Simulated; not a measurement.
# Nb3S6: results and run times by method

Nb3S6 has 9 atoms, and is taken here as neutral and with spin multiplicity 2. A run at the CCSD(T)/def2-SVP level (201 basis functions) took 17 s, on one NVIDIA H100 GPU and 2 threads of an AMD EPYC 7R13 (Zen 3), building on an earlier run. Every run below took under a minute.

Neighbour distances: Nb–Nb 2.89 to 2.92 Å, Nb–S 2.17 to 2.55 Å. Single points, run with an electronic-structure code. Settings: unrestricted; no search from other starts; core potential; started from an earlier run. Hardware for each run: one NVIDIA H100 GPU and 2 threads of an AMD EPYC 7R13 (Zen 3).

| Method | Basis | Energy (hartree) | Correlation energy (hartree) | Dipole (D) | Wall time | Notes |
| --- | --- | --- | --- | --- | --- | --- |
| BLYP-D4 | def2-TZVP (342 functions) | −2560.60764 | – | – | 7.5 s |  |
| PBE-D4 | def2-TZVP (342 functions) | −2559.74052 | – | 4.79 | 9.0 s | also forces |
| r²SCAN-D4 | def2-TZVP (342 functions) | −2560.58592 | – | – | 16 s |  |
| HSE06-D4 | def2-TZVP (342 functions) | −2559.72727 | – | 5.33 | 22 s | also forces |
| PBE0-D4 | def2-TZVP (342 functions) | −2559.77063 | – | – | 14 s |  |
| r²SCANh-D4 | def2-TZVP (342 functions) | −2560.50032 | – | – | 13 s |  |
| MP2 | def2-TZVP (342 functions) | −2556.97777 | −2.28333 | – | 8.5 s | 30 frozen orbitals |
| RPA@PBE | def2-TZVP (342 functions) | −2557.86003 | −3.36915 | – | 11 s | 30 frozen orbitals |
| CCSD(T) | def2-SVP (201 functions) | −2555.71572 | −1.89330 | – | 17 s | 30 frozen orbitals |

No ratio to PBE-D4/def2-TZVP is drawn for the higher levels, because of different settings or a start from an earlier run. ⟨S²⟩ of the unrestricted determinant reaches 1.59, against 0.75 for a pure spin state. The T1 diagnostic reaches 0.058, so coupled cluster is less dependable here than usual.

The CCSD(T)/def2-SVP run was launched with `dft run in.yaml --threads 2 --pin off --events-out ev --progress --plain --max-ram 32768MiB --backend cuda --devices 0, --max-vram 18GiB`.

Each time is the wall time of a single run on a host shared with other jobs, which makes it rough. Other jobs may have used the GPU too. The times of the program are those of a development build of December 2026. The results hold for the settings shown, and need not be converged.
